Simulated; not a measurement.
# C2H6F3NOSi2: results and run times by method

C2H6F3NOSi2 (SMILES O=C[SiH2]N[SiH2]C(F)(F)F) has 15 atoms, and is taken here as neutral and with spin multiplicity 1. A run at the CCSD(T)/def2-SVP level (164 basis functions) needed 5.1 min, on 2 threads of an AMD EPYC (Zen 3). Every run below took under ten minutes.

Neighbour distances include: Si–N 1.73 to 1.75 Å, Si–C 1.93 to 1.94 Å, C–F 1.35 to 1.36 Å, C–O 1.22 Å. Single points, computed with an electronic-structure code. Hardware for each run: 2 threads of an AMD EPYC (Zen 3).
- MP2 (def2-TZVPP, 385 functions; 17 frozen orbitals): 65 s; energy −1086.74036 hartree, correlation energy −1.73355 hartree
- CCSD(T) (def2-SVP, 164 functions; 17 frozen orbitals): 5.1 min; energy −1085.61339 hartree, correlation energy −1.44013 hartree

No cost ratio is given, since the runs differ in settings.

Another geometry was used too. Neighbour distances include: Si–N 1.71 to 1.75 Å, Si–C 1.91 to 1.96 Å, C–F 1.35 to 1.36 Å, C–O 1.21 Å. Single point, computed with an electronic-structure code. Settings: def2-SVP (164 functions); no search from other starts. r²SCAN-D4 took 11 s on 2 threads of an AMD EPYC (Zen 3). Result: energy −1087.47601 hartree, HOMO–LUMO gap 3.30 eV.

The CCSD(T)/def2-SVP run was launched with `dft run input.yaml --threads 2 --pin off --max-ram 5220MiB --events-out events.jsonl --progress --plain --runs-dir runs`.

Times are wall-clock times, each measured once on a shared host, where other jobs can slow it. The program was a development build of December 2026, and later builds may differ in speed. Unless noted, its times include a search for a lower state from other starts. Results belong to these settings; their convergence is not shown here.
